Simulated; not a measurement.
# The cost of calculations on BeTiCo2

The system is a crystal of composition BeTiCo2. A relaxation of cell and atoms at the r²SCAN level (4 atoms, 14×14×14 k mesh) finished in 42 s, on 1 thread of an Intel Xeon Platinum 8488C (Sapphire Rapids). Every run below took under a minute.

Starting cell: 4 atoms, space group Fm-3m, edges of 3.949 Å, angles of 60°, 10.89 Å³ per atom. Relaxations of cell and atoms, computed with an electronic-structure code. Settings: a 14×14×14 k mesh; no spin polarisation.

| Method | Basis | Relaxed volume (Å³/atom) | Gap (eV) | Wall time | Hardware |
| --- | --- | --- | --- | --- | --- |
| PBE | PAW, 420 eV | 10.89 | none | 24 s | 1 thread, Arm Neoverse V1 |
| r²SCAN | PAW, 500 eV | 10.64 | none | 42 s | 1 thread, Intel Xeon Platinum 8488C (Sapphire Rapids) |

No ratio is drawn from the two times, since the runs differ in hardware and settings.

The r²SCAN run was launched with `dft run input.yaml --threads 1 --pin off --max-ram 2560MiB --backend cpu --events-out ev --progress --plain --runs-dir out`.

Times are wall-clock times, each measured once on a host shared with other jobs, which makes it rough. The times of the program are those of a development build of December 2026. Results belong to these settings; their convergence is not shown here.
